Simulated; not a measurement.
# C24H14O6S2: results and run times by method

C24H14O6S2 has 46 atoms, and is taken here with a charge of −1 and with spin multiplicity 2. A run at the PBE0-D4/def2-TZVP level (1088 basis functions) finished in 18 s, on one NVIDIA H100 GPU and 2 threads of an AMD EPYC 7R13 (Zen 3). Every run below took under a minute.

Neighbour distances include: C–S 1.76 Å, C–O 1.36 to 1.38 Å, C–C 1.38 to 1.44 Å, S–H 1.36 Å. Single points, computed with an electronic-structure code. Settings: def2-TZVP (1088 functions); unrestricted; no search from other starts; density fitting. Each one ran with one NVIDIA H100 GPU and 2 threads of an AMD EPYC 7R13 (Zen 3).

| Method | Energy (hartree) | Wall time | Notes |
| --- | --- | --- | --- |
| PBE-D4 | −2169.33002 | 16 s | started from an earlier run |
| PBE0-D4 | −2169.40416 | 18 s |  |

No cost ratio is given, since the runs differ in settings. The highest filled level lies above zero in at least one run, where the extra charge is then held only by the finite basis.

The PBE0-D4 run was launched with `dft run in.yaml --threads 2 --pin off --events-out ev --progress --plain --max-ram 20480MiB --backend cuda --devices 0, --max-vram 18GiB`.

Times are wall-clock times, each measured once on a host shared with other jobs, which makes it rough. Other jobs may have used the GPU too. The program was a development build of December 2026, and later builds may differ in speed. The results hold for the settings shown, and need not be converged.
